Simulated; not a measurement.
# Timings for C4H11BN2: r²SCAN, CCSD(T) and more

C4H11BN2 (SMILES CCC1CNBN1) has 18 atoms, and is taken here as neutral and with spin multiplicity 1. A run at the CCSD(T)/def2-SVP level (153 basis functions) finished in 48 s, on 4 threads of an Arm Neoverse V1.

Neighbour distances include: C–N 1.46 Å, C–C 1.52 to 1.55 Å, B–N 1.42 Å, N–H 1.01 Å. Single points, computed with an electronic-structure code. Each one ran with 4 threads of an Arm Neoverse V1.
- MP2 (def2-TZVPP, 371 functions; 7 frozen orbitals): 12 s; energy −292.84712 hartree, correlation energy −1.20672 hartree
- CCSD(T) (def2-SVP, 153 functions; 7 frozen orbitals): 48 s; energy −292.41195 hartree, correlation energy −1.09166 hartree

No cost ratio is given, since the runs differ in settings.

Another geometry was used too. Neighbour distances include: C–N 1.45 Å, C–C 1.52 to 1.55 Å, B–N 1.40 Å, N–H 1.00 Å. Single point, run with an electronic-structure code. Settings: def2-SVP (153 functions); no search from other starts. r²SCAN-D4 took 2.4 s on 4 threads of an Arm Neoverse V1. Result: energy −293.07937 hartree.

The CCSD(T)/def2-SVP run was launched with `dft run input.yaml --threads 4 --pin off --max-ram 7830MiB --events-out events.jsonl --progress --plain --runs-dir runs`.

Each time is the wall time of a single run on a shared host, where other jobs can slow it. The program was a development build of December 2026, and later builds may differ in speed. Unless noted, its times include a search for a lower state from other starts. Results belong to these settings; their convergence is not shown here.
